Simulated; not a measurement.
# What HF and r²SCAN cost for C2H2AlN

C2H2AlN has 6 atoms, and is taken here as neutral and with spin multiplicity 1. A run at the r²SCAN-D4/def2-SVP level (70 basis functions) needed 1.2 s, on 2 threads of an Arm Neoverse V1. Every run below took under ten seconds.

Neighbour distances include: Al–N 1.80 Å, Al–C 1.93 to 2.04 Å, C–N 1.33 Å, C–C 1.38 Å. Single points, computed with an electronic-structure code. Each one ran with 2 threads of an Arm Neoverse V1.
- r²SCAN-D4 (def2-SVP, 70 functions; no search from other starts): 1.2 s; energy −374.17460 hartree
- HF (STO-3G, 26 functions): 0.20 s; energy −368.49490 hartree

No ratio is drawn from the two times, since the runs differ in settings.

The r²SCAN-D4/def2-SVP run was launched with `dft run input.yaml --threads 2 --pin off --max-ram 4350MiB --events-out events.jsonl --progress --plain --runs-dir runs`.

Times are wall-clock times, each measured once on a shared host, where other jobs can slow it. The program was a development build of December 2026, and later builds may differ in speed. Unless noted, its times include a search for a lower state from other starts. Results belong to these settings; their convergence is not shown here.
